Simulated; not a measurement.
# The cost of calculations on WSnO3

The system is a crystal of composition WSnO3. A run at the r²SCAN level (10 atoms, 6×6×6 k mesh) took 30 s, on 1 thread of an Intel Xeon Platinum 8488C (Sapphire Rapids). Every run below took under five minutes.

Starting cell: 10 atoms, space group R-3, edges of 6.221 Å, angles of 52°, 13.80 Å³ per atom. Relaxation of cell and atoms, run with an electronic-structure code. Settings: plane waves to 420 eV with PAW; a 3×3×3 k mesh; no spin polarisation. PBE took 62 s on 1 thread of an Intel Xeon Platinum 8488C (Sapphire Rapids). Result: relaxed volume 15.74 Å³/atom, no gap.

Another cell: 10 atoms, space group R-3, edges of 8.202 Å, angles of 34.9°, 16.16 Å³ per atom. Single point with forces and stress, run with an electronic-structure code. Settings: plane waves to 500 eV with PAW; a 6×6×6 k mesh; no spin polarisation. r²SCAN took 30 s on 1 thread of an Intel Xeon Platinum 8488C (Sapphire Rapids). Result: no gap, pressure −4.4 GPa, largest force 0.649 eV/Å.

The forces show that the atoms are well away from equilibrium.

The r²SCAN run was launched with `dft run input.yaml --threads 1 --pin off --max-ram 2560MiB --backend cpu --events-out ev --progress --plain --runs-dir out`.

Times are wall-clock times, each measured once on a shared host, where other jobs can slow it. The times of the program are those of a development build of December 2026. The 3×3×3 mesh is coarse, and a denser one would cost more. The results hold for the settings shown, and need not be converged.
